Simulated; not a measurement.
# C5H2ClFO2 at 3 levels of theory: results, times and hardware

C5H2ClFO2 (SMILES O=C(F)c1cc(Cl)co1) has 11 atoms, and is taken here as neutral and with spin multiplicity 1. A run at the CCSD(T)/def2-SVP level (140 basis functions) took 34 s, on 4 threads of an Arm Neoverse V1. Every run below took under a minute.

Neighbour distances include: C–Cl 1.71 Å, C–F 1.34 Å, C–O 1.18 to 1.35 Å, C–C 1.37 to 1.46 Å. Single points, run with an electronic-structure code. Each run used 4 threads of an Arm Neoverse V1.
- MP2 (def2-TZVPP, 318 functions; 13 frozen orbitals): 9.9 s; energy −900.99311 hartree, correlation energy −1.66193 hartree
- CCSD(T) (def2-SVP, 140 functions; 13 frozen orbitals): 34 s; energy −900.04338 hartree, correlation energy −1.39177 hartree

No ratio is drawn from the two times, since the runs differ in settings.

Another geometry was used too. Neighbour distances include: C–Cl 1.70 Å, C–F 1.36 Å, C–O 1.18 to 1.35 Å, C–C 1.38 to 1.45 Å. Single point, computed with an electronic-structure code. Settings: def2-SVP (140 functions); no search from other starts. r²SCAN-D4 took 1.9 s on 4 threads of an Arm Neoverse V1. Result: energy −901.48585 hartree.

The CCSD(T)/def2-SVP run was launched with `dft run input.yaml --threads 4 --pin off --max-ram 7830MiB --events-out events.jsonl --progress --plain --runs-dir runs`.

Each time is the wall time of a single run on a shared host, where other jobs can slow it. The program was a development build of December 2026, and later builds may differ in speed. Unless noted, its times include a search for a lower state from other starts. The results hold for the settings shown, and need not be converged.
